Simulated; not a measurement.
# H2Cl at 2 levels of theory: results, times and hardware

H2Cl has 3 atoms, and is taken here with a charge of −1 and with spin multiplicity 1. A run at the CAM-B3LYP-D4/aug-cc-pVTZ level (96 basis functions) finished in 1.1 s, on 1 thread of an Arm Neoverse V2. Every run below took under ten seconds.

Neighbour distances: Cl–H 1.34 Å. No bond of normal length joins HCl and H, which come within 2.07 Å. Single points with forces, run with an electronic-structure code. Settings: aug-cc-pVTZ (96 functions).

| Method | Energy (hartree) | Wall time | Hardware |
| --- | --- | --- | --- |
| HF | −460.61466 | 0.62 s | 1 thread, Intel Xeon Platinum 8259CL (Cascade Lake) |
| CAM-B3LYP-D4 | −461.39838 | 1.1 s | 1 thread, Arm Neoverse V2 |

No ratio is drawn from the two times, since the runs differ in hardware.

The CAM-B3LYP-D4 run was launched with `dft run input.yaml --threads 1 --pin off --max-ram 2560MiB --backend cpu --events-out ev --progress --plain --runs-dir out`.

Times are wall-clock times, each measured once on a host shared with other jobs, which makes it rough. The program was a development build of December 2026, and later builds may differ in speed. Unless noted, its times include a search for a lower state from other starts. The results hold for the settings shown, and need not be converged.
